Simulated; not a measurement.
# The cost of calculations on LiTl3

The system is a crystal of composition LiTl3. A run at the r²SCAN level (4 atoms, 10×10×10 k mesh) needed 75 s, on 1 thread of an AMD EPYC 7R43 (Zen 3).

Cell: 4 atoms, space group I4/mmm, edges of 5.844 Å, angles of 133.1°, 133.1° and 68.5°, 26.13 Å³ per atom. Single points with forces and stress, computed with an electronic-structure code. Settings: a 10×10×10 k mesh; no spin polarisation.

| Method | Basis | Gap (eV) | Pressure (GPa) | Wall time | Hardware | Notes |
| --- | --- | --- | --- | --- | --- | --- |
| PBE | PAW, 500 eV | none | 1.4 | 58 s | 1 thread, AMD EPYC 7R43 (Zen 3) | also Bader charges and fields on a grid |
| PBEsol | PAW, 420 eV | none | −1.1 | 5.8 s | 4 threads, Arm Neoverse V1 |  |
| r²SCAN | PAW, 500 eV | none | 0.1 | 75 s | 1 thread, AMD EPYC 7R43 (Zen 3) | also Bader charges and fields on a grid |

No ratio to PBE is drawn for r²SCAN, since the runs differ in settings.

The r²SCAN run was launched with `dft run input.yaml --threads 1 --pin off --max-ram 2560MiB --backend cpu --events-out ev --progress --plain --runs-dir out`.

Each time is the wall time of a single run on a shared host, where other jobs can slow it. The program was a development build of December 2026, and later builds may differ in speed. Results belong to these settings; their convergence is not shown here.
